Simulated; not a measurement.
How long does CCSD(T) take for C4H3BN2O?

C4H3BN2O (SMILES Bc1ncoc1C#N) has 11 atoms, and is taken here as neutral and with spin multiplicity 1. A run at the CCSD(T)/def2-SVP level (127 basis functions) finished in 79 s, on 2 threads of an AMD EPYC (Zen 3).

Neighbour distances include: C–O 1.35 to 1.36 Å, C–N 1.16 to 1.40 Å, C–C 1.39 to 1.42 Å, B–C 1.54 Å. Single points, computed with an electronic-structure code. Each one ran with 2 threads of an AMD EPYC (Zen 3).

Method   Basis                       Energy (hartree)  Correlation energy (hartree)  Wall time  Notes
MP2      def2-TZVPP (290 functions)  −363.06583        −1.31761                      33 s       8 frozen orbitals
CCSD(T)  def2-SVP (127 functions)    −362.48565        −1.15453                      79 s       8 frozen orbitals

No cost ratio is given, since the runs differ in settings.

Another geometry was used too. Neighbour distances include: C–O 1.34 to 1.35 Å, C–N 1.15 to 1.37 Å, C–C 1.39 to 1.40 Å, B–C 1.54 Å. Single point, computed with an electronic-structure code. Settings: def2-SVP (127 functions); no search from other starts. r²SCAN-D4 took 5.4 s on 2 threads of an AMD EPYC (Zen 3). Result: energy −363.26948 hartree, HOMO–LUMO gap 3.75 eV.

The CCSD(T)/def2-SVP run was launched with:
    dft run input.yaml --threads 2 --pin off --max-ram 5220MiB --events-out events.jsonl --progress --plain --runs-dir runs

Times are wall-clock times, each measured once on a host shared with other jobs, which makes it rough. The times of the program are those of a development build of December 2026. Unless noted, its times include a search for a lower state from other starts. The results hold for the settings shown, and need not be converged.
